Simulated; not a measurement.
How long does r²SCAN take for CH4BClSi?

CH4BClSi has 8 atoms, and is taken here as neutral and with spin multiplicity 1. A run at the r²SCAN-D4/def2-SVP level (84 basis functions) needed 2.4 s, on 2 threads of an Intel Xeon at 2.5 GHz (Skylake/Cascade Lake).

Neighbour distances include: Si–Cl 2.08 Å, B–C 1.38 Å, Si–H 1.48 Å, C–H 1.08 Å. No bond of normal length joins CH3B and SiHCl, which come within 2.82 Å. Single points, computed with an electronic-structure code. Each one ran with 2 threads of an Intel Xeon at 2.5 GHz (Skylake/Cascade Lake).

Method     Basis                    Energy (hartree)  Wall time  Notes
r²SCAN-D4  def2-SVP (84 functions)  −814.58518        2.4 s      no search from other starts
HF         STO-3G (32 functions)    −804.17798        0.33 s

No ratio is drawn from the two times, since the runs differ in settings.

The r²SCAN-D4/def2-SVP run was launched with:
    dft run input.yaml --threads 2 --pin off --max-ram 4350MiB --events-out events.jsonl --progress --plain --runs-dir runs

Times are wall-clock times, each measured once on a host shared with other jobs, which makes it rough. The program was a development build of December 2026, and later builds may differ in speed. Unless noted, its times include a search for a lower state from other starts. Results belong to these settings; their convergence is not shown here.
